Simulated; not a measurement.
Timings for Tl4H5: LDA, CCSD(T) and more

Tl4H5 has 9 atoms, and is taken here with a charge of −1 and with spin multiplicity 1. A run at the CCSD(T)/def2-SVPD level (168 basis functions) needed 2.7 min, on 4 threads of an Intel Xeon at 2.5 GHz, building on an earlier run. Every run below took under five minutes.

Neighbour distances: Tl–Tl 3.12 to 3.58 Å, Tl–H 2.06 to 2.09 Å. No bond of normal length joins Tl4H3, H and H, which come within 2.31 Å. Single points, run with an electronic-structure code. Settings: no search from other starts; core potential; started from an earlier run. Each run used 4 threads of an Intel Xeon at 2.5 GHz.

Method      Basis                       Energy (hartree)  Correlation energy (hartree)  HOMO–LUMO gap (eV)  Wall time  Notes
LDA         def2-TZVPD (269 functions)  −692.13221        –                             2.39                5.5 s
BLYP-D4     def2-TZVPD (269 functions)  −693.06005        –                             2.36                9.5 s
r²SCAN-D4   def2-TZVPD (269 functions)  −693.43890        –                             2.75                15 s
PBE0-D4     def2-TZVPD (269 functions)  −693.11281        –                             3.62                19 s
r²SCANh-D4  def2-TZVPD (269 functions)  −693.33929        –                             3.20                20 s
MP2         def2-TZVPD (269 functions)  −690.51056        −1.57897                      –                   22 s       16 frozen orbitals
CCSD(T)     def2-SVPD (168 functions)   −689.41776        −0.50373                      –                   2.7 min    16 frozen orbitals

No ratio to LDA/def2-TZVPD is drawn for the higher levels, because of different settings or a start from an earlier run.

The CCSD(T)/def2-SVPD run was launched with:
    dft run in.yaml --threads 4 --pin off --events-out ev --progress --plain --max-ram 4787MiB

Times are wall-clock times, each measured once on a host shared with other jobs, which makes it rough. The times of the program are those of a development build of December 2026. The results hold for the settings shown, and need not be converged.
